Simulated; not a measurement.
# How long does r²SCAN take for GeSiAsH5?

GeSiAsH5 (SMILES [GeH3][SiH]=[AsH]) has 8 atoms, and is taken here as neutral and with spin multiplicity 1. A run at the r²SCAN-D4/def2-SVP level (107 basis functions) took 0.90 s, on 2 threads of an Intel Xeon 6975P-C (Granite Rapids). Every run below took under ten seconds.

Neighbour distances include: Si–As 2.18 Å, Ge–Si 2.33 Å, As–H 1.51 Å, Ge–H 1.50 Å. Single points, run with an electronic-structure code. Each run used 2 threads of an Intel Xeon 6975P-C (Granite Rapids).
- r²SCAN-D4 (def2-SVP, 107 functions; no search from other starts): 0.90 s; energy −4604.68662 hartree, HOMO–LUMO gap 2.92 eV
- HF (STO-3G, 50 functions): 0.20 s; energy −4549.53046 hartree

No cost ratio is given, since the runs differ in settings.

The r²SCAN-D4/def2-SVP run was launched with `dft run input.yaml --threads 2 --pin off --max-ram 4350MiB --events-out events.jsonl --progress --plain --runs-dir runs`.

Each time is the wall time of a single run on a shared host, where other jobs can slow it. The times of the program are those of a development build of December 2026. Unless noted, its times include a search for a lower state from other starts. The results hold for the settings shown, and need not be converged.
